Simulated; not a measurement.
# C2H6Cl2FO2Ta at 11 levels of theory: results, times and hardware

C2H6Cl2FO2Ta has 14 atoms, and is taken here as neutral and with spin multiplicity 1. A run at the CCSD(T)/def2-TZVPP level (379 basis functions) finished in 22 s, on one NVIDIA H100 GPU and 2 threads of an AMD EPYC 7R13 (Zen 3).

Neighbour distances include: Ta–Cl 2.32 Å, Ta–F 1.90 Å, Ta–O 1.86 Å, Ta–C 3.04 Å. Single points, computed with an electronic-structure code. Settings: core potential. Each run used one NVIDIA H100 GPU and 2 threads of an AMD EPYC 7R13 (Zen 3).

| Method | Basis | Energy (hartree) | Correlation energy (hartree) | HOMO–LUMO gap (eV) | Dipole (D) | Wall time | Notes |
| --- | --- | --- | --- | --- | --- | --- | --- |
| LDA | def2-TZVPP (379 functions) | −1302.49514 | – | 4.69 | – | 2.8 s |  |
| revPBE-D4 | def2-TZVPP (379 functions) | −1307.82743 | – | 4.80 | – | 2.5 s |  |
| B97M-V | def2-TZVPP (379 functions) | −1307.70776 | – | 5.31 | – | 5.5 s |  |
| r²SCAN-D4 | def2-TZVPP (379 functions) | −1307.83561 | – | 5.22 | 3.55 | 4.5 s | also forces |
| HSE06-D4 | def2-TZVPP (379 functions) | −1307.32095 | – | 6.21 | – | 2.8 s |  |
| PBE0-D4 | def2-TZVPP (379 functions) | −1307.35331 | – | 6.99 | – | 3.5 s |  |
| r²SCAN0-D4 | def2-TZVPP (379 functions) | −1307.72070 | – | 7.30 | – | 3.3 s |  |
| PBE-QIDH | def2-TZVPP (379 functions) | −1307.04713 | – | – | – | 3.4 s | 15 frozen orbitals |
| MP2 | def2-QZVPP (686 functions) | −1306.33123 | −2.03638 | – | – | 5.5 s | 15 frozen orbitals |
| RPA@PBE | def2-TZVPP (379 functions) | −1307.00665 | −2.88445 | – | – | 4.8 s | 15 frozen orbitals |
| CCSD(T) | def2-TZVPP (379 functions) | −1306.22944 | −1.97611 | – | – | 22 s | 15 frozen orbitals |

No ratio to LDA/def2-TZVPP is drawn for the higher levels, because of different settings or a GPU on a shared host.

The CCSD(T)/def2-TZVPP run was launched with `dft run in.yaml --threads 2 --pin off --events-out ev --progress --plain --max-ram 22528MiB --backend cuda --devices 0, --max-vram 18GiB`.

Each time is the wall time of a single run on a shared host, where other jobs can slow it. Other jobs may have used the GPU too. The program was a development build of December 2026, and later builds may differ in speed. Unless noted, its times include a search for a lower state from other starts. The results hold for the settings shown, and need not be converged.
